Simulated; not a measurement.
# How long does HSE06 take for MgB32As32?

The system is a supercell of composition MgB32As32 with a charge of +2 per cell. A run at the HSE06 level (65 atoms, 1×1×1 shifted k mesh) took 25 s, on one NVIDIA GB300 GPU and 8 threads of an Arm Neoverse V2. Every run below took under a minute.

Cell: 65 atoms, edges of 9.536 Å, angles of 90°, 13.34 Å³ per atom. Single points with forces, populations and analysis of states, computed with an electronic-structure code. Settings: a 1×1×1 shifted k mesh; no spin polarisation; symmetry off. Each one ran with one NVIDIA GB300 GPU and 8 threads of an Arm Neoverse V2.

| Method | Basis | Gap (eV) | Largest force (eV/Å) | Wall time |
| --- | --- | --- | --- | --- |
| r²SCAN | PAW, 500 eV | 2.17 | 0.172 | 4.4 s |
| HSE06 | PAW, 420 eV | – | 0.218 | 25 s |

No cost ratio is given, since the runs differ in settings. At one k point in this cell, the results of HSE06 may be off.

The HSE06 run was launched with `dft run in.yaml --threads 8 --pin off --max-ram 118750MiB --runs-dir r --events-out ev --progress --plain --backend cuda --devices 0,`.

Each time is the wall time of a single run on a host shared with other jobs, which makes it rough. Other jobs may have used the GPU too. The times of the program are those of a development build of December 2026. Gaps lie between the cell's highest filled and lowest empty level on the k mesh. The results hold for the settings shown, and need not be converged.
